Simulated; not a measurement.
# Timings for C3H4BeO: HF and r²SCAN

C3H4BeO has 9 atoms, and is taken here as neutral and with spin multiplicity 1. A run at the r²SCAN-D4/def2-SVP level (85 basis functions) finished in 2.5 s, on 1 thread of an Arm Neoverse V1. Every run below took under ten seconds.

Neighbour distances include: C–O 1.36 to 1.52 Å, C–C 1.31 to 1.42 Å, Be–O 1.63 Å, Be–C 1.67 to 2.10 Å. Single points, run with an electronic-structure code. Each run used 1 thread of an Arm Neoverse V1.

| Method | Basis | Energy (hartree) | Wall time | Notes |
| --- | --- | --- | --- | --- |
| r²SCAN-D4 | def2-SVP (85 functions) | −206.30326 | 2.5 s | no search from other starts |
| HF | STO-3G (29 functions) | −202.72069 | 0.18 s |  |

No cost ratio is given, since the runs differ in settings.

The r²SCAN-D4/def2-SVP run was launched with `dft run input.yaml --threads 1 --pin off --max-ram 2610MiB --events-out events.jsonl --progress --plain --runs-dir runs`.

Times are wall-clock times, each measured once on a host shared with other jobs, which makes it rough. The program was a development build of December 2026, and later builds may differ in speed. Unless noted, its times include a search for a lower state from other starts. The results hold for the settings shown, and need not be converged.
